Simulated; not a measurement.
# Zn4SO3 at 2 levels of theory: results, times and hardware

The system is a crystal of composition Zn4SO3. A run at the r²SCAN level (8 atoms, 6×6×6 k mesh) took 13 s, on 2 threads of an Arm Neoverse N1.

Cell: 8 atoms, space group Pm-3m, edges of 4.498 Å, angles of 90°, 11.38 Å³ per atom. Single points with forces and stress, run with an electronic-structure code. Settings: a 6×6×6 k mesh; no spin polarisation. Each run used 2 threads of an Arm Neoverse N1.

| Method | Basis | Gap (eV) | Pressure (GPa) | Wall time | Notes |
| --- | --- | --- | --- | --- | --- |
| PBE | PAW, 420 eV | 0.85 | 5.6 | 5.5 s | also bands on a path |
| r²SCAN | PAW, 500 eV | 1.46 | 0.0 | 13 s |  |

No cost ratio is given, since the runs differ in settings.

The r²SCAN run was launched with `dft run input.yaml --threads 2 --pin off --max-ram 3686MiB --backend cpu --events-out ev --progress --plain --runs-dir out`.

Each time is the wall time of a single run on a shared host, where other jobs can slow it. The times of the program are those of a development build of December 2026. Gaps are read on the k mesh, which can miss the band edges. Results belong to these settings; their convergence is not shown here.
